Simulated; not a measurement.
# Timings for C6H6: PBE, PBE0 and more

C6H6 has 12 atoms, and is taken here with a charge of +1 and with spin multiplicity 2. A run at the PBE0-D4/def2-SVP level (114 basis functions) took 14 s, on 4 threads of an AMD EPYC (Zen 3). Every run below took under five minutes.

Neighbour distances: C–C 1.35 to 1.53 Å, C–H 1.08 Å. Single points, run with an electronic-structure code. Settings: unrestricted. Each one ran with 4 threads of an AMD EPYC (Zen 3).

| Method | Basis | Energy (hartree) | Wall time | Notes |
| --- | --- | --- | --- | --- |
| LDA | def2-TZVPP | −229.74743 | 34 s |  |
| PBE-D4 | def2-TZVPP | −231.62181 | 31 s |  |
| r²SCAN-D4 | def2-TZVPP | −231.78069 | 65 s |  |
| B3LYP-D4 | def2-TZVPP | −231.94068 | 40 s |  |
| PBE0-D4 | def2-SVP (114 functions) | −231.39199 | 14 s |  |
| ωB97M-V | def2-TZVPP | −231.81198 | 2.6 min |  |
| B2PLYP | def2-TZVPP | −231.70411 | 83 s | 6 frozen orbitals |

No ratio to PBE-D4/def2-TZVPP is drawn for the higher levels, because of different settings or searches for a lower state.

The PBE0-D4/def2-SVP run was launched with `dft run input.yaml --threads 4 --pin off --max-ram 10240MiB --backend cpu --events-out ev --progress --plain --runs-dir out`.

Times are wall-clock times, each measured once on a shared host, where other jobs can slow it. The times of the program are those of a development build of December 2026. Unless noted, its times include a search for a lower state from other starts. The results hold for the settings shown, and need not be converged.
